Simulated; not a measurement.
# Timings for C5H6BNO: HF and r²SCAN

C5H6BNO (SMILES NC1=CBC(C=O)=C1) has 14 atoms, and is taken here as neutral and with spin multiplicity 1. A run at the r²SCAN-D4/def2-SVP level (142 basis functions) finished in 2.8 s, on 2 threads of an Intel Xeon at 2.7 GHz. Every run below took under ten seconds.

Neighbour distances include: C–O 1.21 Å, C–N 1.35 Å, C–C 1.34 to 1.48 Å, B–C 1.52 to 1.62 Å. Single points, run with an electronic-structure code. Each run used 2 threads of an Intel Xeon at 2.7 GHz.
- r²SCAN-D4 (def2-SVP, 142 functions; no search from other starts): 2.8 s; energy −348.46224 hartree, HOMO–LUMO gap 1.77 eV
- HF (STO-3G, 46 functions): 0.57 s; energy −342.37109 hartree

No cost ratio is given, since the runs differ in settings.

The r²SCAN-D4/def2-SVP run was launched with `dft run input.yaml --threads 2 --pin off --max-ram 5220MiB --events-out events.jsonl --progress --plain --runs-dir runs`.

Each time is the wall time of a single run on a host shared with other jobs, which makes it rough. The program was a development build of December 2026, and later builds may differ in speed. Unless noted, its times include a search for a lower state from other starts. Results belong to these settings; their convergence is not shown here.
